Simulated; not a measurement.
The cost of calculations on GeNH3

GeNH3 has 5 atoms, and is taken here as neutral and with spin multiplicity 5, which need not be its ground state. A run at the CCSDT(Q)/cc-pVDZ level (56 basis functions) took 37 s, on 1 thread of an Arm Neoverse V2. Every run below took under a minute.

Neighbour distances: Ge–N 1.86 Å, Ge–H 1.55 Å, N–H 1.02 Å. Single points, run with an electronic-structure code. Settings: cc-pVDZ (56 functions); unrestricted. Each one ran with 1 thread of an Arm Neoverse V2.

Method    Energy (hartree)  Correlation energy (hartree)  Dipole (D)  Wall time  Notes
PBE       −2132.78888       –                             –           8.0 s
r²SCAN    −2133.13636       –                             1.78        9.5 s      also forces
HF        −2131.23888       –                             –           1.2 s
B3LYP     −2133.21951       –                             –           2.3 s
BHLYP     −2133.12137       –                             –           1.8 s
PBE0      −2132.84846       –                             2.04        2.9 s      also forces
PBE-QIDH  −2132.43360       –                             –           2.1 s      15 frozen orbitals
RPA@PBE   −2131.59099       −0.39796                      –           9.0 s      15 frozen orbitals
CCSD(T)   −2131.47221       −0.23333                      –           8.5 s      15 frozen orbitals; also forces
CCSDT(Q)  −2131.47390       −0.23501                      –           37 s       15 frozen orbitals

No ratio to PBE is drawn for the higher levels, because of different settings or searches for a lower state. CCSDT(Q) lies 1.69 millihartree below CCSD(T).

The CCSDT(Q) run was launched with:
    dft run in.yaml --threads 1 --pin off --events-out ev --progress --plain --max-ram 2393MiB

Times are wall-clock times, each measured once on a shared host, where other jobs can slow it. The program was a development build of December 2026, and later builds may differ in speed. Unless noted, its times include a search for a lower state from other starts. Results belong to these settings; their convergence is not shown here.
